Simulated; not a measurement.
# CrGaO3: results and run times by method

The system is a crystal of composition CrGaO3. A run at the r²SCAN level (10 atoms, 6×6×4 k mesh) took 24 s, on 4 threads of an Intel Xeon 6975P-C (Granite Rapids). Every run below took under a minute.

Cell: 10 atoms, space group R32, edges of 4.998, 4.998 and 5.345 Å, angles of 62.1°, 62.1° and 60°, 9.73 Å³ per atom. Single points with forces, stress and populations, run with an electronic-structure code. Settings: a 6×6×4 k mesh; spin-polarised. Hardware for each run: 4 threads of an Intel Xeon 6975P-C (Granite Rapids).

| Method | Basis | Gap (eV) | Pressure (GPa) | Largest force (eV/Å) | Net moment (μB) | Wall time | Notes |
| --- | --- | --- | --- | --- | --- | --- | --- |
| PBE | PAW, 420 eV | 1.48 | 6.7 | 0.965 | 6.00 | 9.4 s |  |
| PBEsol+U | PAW, 420 eV | 2.76 | 0.9 | 0.820 | 6.00 | 12 s | U = 3.7 eV on Cr |
| r²SCAN | PAW, 500 eV | 2.51 | −0.3 | 0.871 | 6.00 | 24 s |  |

No ratio to PBE is drawn for r²SCAN, since the runs differ in settings. The forces show that the atoms are well away from equilibrium.

The r²SCAN run was launched with `dft run input.yaml --threads 4 --pin off --max-ram 10240MiB --backend cpu --events-out ev --progress --plain --runs-dir out`.

Times are wall-clock times, each measured once on a host shared with other jobs, which makes it rough. The program was a development build of December 2026, and later builds may differ in speed. Gaps are read on the k mesh, which can miss the band edges. Some runs may not have reached the lowest state. Results belong to these settings; their convergence is not shown here.
